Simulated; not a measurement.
# The cost of calculations on C2H4MgSi

C2H4MgSi has 8 atoms, and is taken here as neutral and with spin multiplicity 1. A run at the CCSD(T)/def2-TZVPP level (192 basis functions) needed 85 s, on 2 threads of an Intel Xeon Platinum 8175M (Skylake).

Neighbour distances include: Mg–Si 3.09 Å, Si–C 1.65 to 1.87 Å, Mg–C 2.03 Å, Mg–H 1.70 Å. Single points, run with an electronic-structure code. Settings: def2-TZVPP (192 functions). Each run used 2 threads of an Intel Xeon Platinum 8175M (Skylake).

| Method | Energy (hartree) | Correlation energy (hartree) | HOMO–LUMO gap (eV) | Wall time | Notes |
| --- | --- | --- | --- | --- | --- |
| PBE-D4 | −567.71955 | – | – | 3.9 s |  |
| r²SCAN-D4 | −567.99160 | – | – | 6.5 s |  |
| B3LYP-D4 | −568.14746 | – | – | 4.4 s |  |
| PBE0-D4 | −567.76512 | – | 4.30 | 5.5 s |  |
| ωB97M-V | −568.01497 | – | – | 14 s |  |
| CCSD(T) | −567.21562 | −0.72508 | – | 85 s | 8 frozen orbitals |

At the same numerical settings on the same kind of machine, r²SCAN-D4 took about 1.7 times as long as PBE-D4, ωB97M-V about 3.5 times and CCSD(T) about 22 times.

The CCSD(T) run was launched with `dft run in.yaml --threads 2 --pin off --events-out ev --progress --plain --max-ram 4352MiB`.

Times are wall-clock times, each measured once on a shared host, where other jobs can slow it. The times of the program are those of a development build of December 2026. Unless noted, its times include a search for a lower state from other starts. The results hold for the settings shown, and need not be converged.
